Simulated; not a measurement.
C2H7FSi at 11 levels of theory: results, times and hardware

C2H7FSi has 11 atoms, and is taken here as neutral and with spin multiplicity 1. A run at the CCSD(T)/def2-TZVPP level (233 basis functions) needed 5.5 s, on one NVIDIA H100 GPU and 4 threads of an AMD EPYC 7R13 (Zen 3). Every run below took under ten seconds.

Neighbour distances: Si–F 1.61 Å, Si–C 1.86 Å, Si–H 1.49 Å, C–H 1.09 Å. The geometry need not be a minimum. Single points, computed with an electronic-structure code.

Method     Basis                       Energy (hartree)  Correlation energy (hartree)  HOMO–LUMO gap (eV)  Wall time  Hardware                                            Notes
BLYP-D4    def2-TZVPP (233 functions)  −469.88637        –                             –                   2.4 s      4 threads, AMD EPYC 7R13 (Zen 3)
PBE-D4     def2-TZVPP (233 functions)  −469.57486        –                             –                   1.7 s      4 threads, AMD EPYC 7R13 (Zen 3)
B97M-V     def2-TZVPP (233 functions)  −469.83141        –                             –                   6.0 s      4 threads, AMD EPYC 7R13 (Zen 3)
r²SCAN-D4  def2-TZVPP (233 functions)  −469.82082        –                             –                   3.4 s      4 threads, AMD EPYC 7R13 (Zen 3)
B3LYP-D4   def2-TZVPP (233 functions)  −469.97903        –                             –                   1.6 s      4 threads, AMD EPYC 7R13 (Zen 3)
PBE0-D4    def2-TZVPP (233 functions)  −469.62275        –                             9.98                1.9 s      4 threads, AMD EPYC 7R13 (Zen 3)
ωB97M-V    def2-TZVPP (233 functions)  −469.83739        –                             –                   4.8 s      4 threads, AMD EPYC 7R13 (Zen 3)
B2PLYP     def2-TZVPP (233 functions)  −469.68577        –                             –                   3.7 s      4 threads, AMD EPYC 7R13 (Zen 3)                    8 frozen orbitals
MP2        def2-QZVPP (451 functions)  −469.17264        −0.78952                      –                   4.2 s      1 × NVIDIA H100 + 4 threads, AMD EPYC 7R13 (Zen 3)  8 frozen orbitals
RPA@PBE    def2-TZVPP (233 functions)  −469.53911        −1.22037                      –                   4.8 s      4 threads, AMD EPYC 7R13 (Zen 3)                    8 frozen orbitals
CCSD(T)    def2-TZVPP (233 functions)  −469.16474        −0.79968                      –                   5.5 s      1 × NVIDIA H100 + 4 threads, AMD EPYC 7R13 (Zen 3)  8 frozen orbitals

No ratio to PBE-D4/def2-TZVPP is drawn for the higher levels, because of different hardware or settings or possibly different loads on the hosts. A busy host probably lengthened the runs of BLYP-D4/def2-TZVPP and RPA@PBE/def2-TZVPP.

Neighbour distances at the start: Si–F 1.62 Å, Si–C 1.85 to 1.86 Å, Si–H 1.49 Å, C–H 1.09 Å. Geometry optimisation, run with an electronic-structure code. Settings: def2-TZVP (172 functions). PBE0-D4 took 8.5 s on one NVIDIA H100 GPU and 4 threads of an AMD EPYC 7R13 (Zen 3). Result: energy −469.62035 hartree, dipole 1.84 D.

The CCSD(T)/def2-TZVPP run was launched with:
    dft run in.yaml --threads 4 --pin off --events-out ev --progress --plain --max-ram 46080MiB --backend cuda --devices 0, --max-vram 37GiB

Times are wall-clock times, each measured once on a shared host, where other jobs can slow it. Other jobs may have used the GPU too. The program was a development build of December 2026, and later builds may differ in speed. Unless noted, its times include a search for a lower state from other starts. The results hold for the settings shown, and need not be converged.
